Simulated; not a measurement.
# Cu2O3 at 2 levels of theory: results, times and hardware

The system is a crystal of composition Cu2O3. A run at the r²SCAN level (10 atoms, 6×6×6 k mesh) finished in 16 s, on 1 thread of an Intel Xeon 6975P-C (Granite Rapids).

Cell: 10 atoms, space group R-3c, edges of 5.363 Å, angles of 55.5°, 9.77 Å³ per atom. Single points with forces and stress, run with an electronic-structure code. Settings: a 6×6×6 k mesh; no spin polarisation. Each one ran with 1 thread of an Intel Xeon 6975P-C (Granite Rapids).
- PBE (plane waves to 420 eV with PAW; also bands on a path, DOS, Bader charges, populations and fields on a grid): 87 s; no gap, pressure 0.0 GPa, largest force 0.000 eV/Å
- r²SCAN (plane waves to 500 eV with PAW): 16 s; no gap, pressure −8.1 GPa, largest force 0.148 eV/Å

No ratio is drawn from the two times, since the runs differ in settings.

The r²SCAN run was launched with `dft run input.yaml --threads 1 --pin off --max-ram 2560MiB --backend cpu --events-out ev --progress --plain --runs-dir out`.

Each time is the wall time of a single run on a host shared with other jobs, which makes it rough. The times of the program are those of a development build of December 2026. Results belong to these settings; their convergence is not shown here.
